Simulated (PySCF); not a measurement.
# What ωB97X-D and PBE0 cost for C9H14O

C9H14O (SMILES CCC1C(=O)C2CCC1C2) has 24 atoms, and is taken here as neutral and with spin multiplicity 1. A run at the PBE0/def2-SVP level (210 basis functions) finished in 22 s in PySCF, on 1 thread of an Arm Neoverse V1. Every run below took under five minutes.

Neighbour distances: C–O 1.20 Å, C–C 1.51 to 1.54 Å, C–H 1.09 to 1.10 Å. NMR calculation with field gradients and fields on a grid, computed with PySCF 2.14.0 (with in-house routines). Settings: pcSseg-1 (240 functions); density fitting; continuum solvent, chloroform. ωB97X-D took 86 s on 1 thread of an Arm Neoverse V1. Result: mean C shielding 130.5 ppm, mean H shielding 30.22 ppm, HOMO–LUMO gap 10.34 eV.

The geometry is the same as above. Single point, run with PySCF 2.14.0 (with in-house routines). Settings: def2-SVP (210 functions); density fitting; continuum solvent, chloroform. PBE0 took 22 s on 1 thread of an Arm Neoverse V1. Result: energy −425.81445 hartree, HOMO–LUMO gap 6.60 eV, dipole 3.60 D.

Times are wall-clock times, each measured once on a shared host, where other jobs can slow it. Results belong to these settings; their convergence is not shown here.
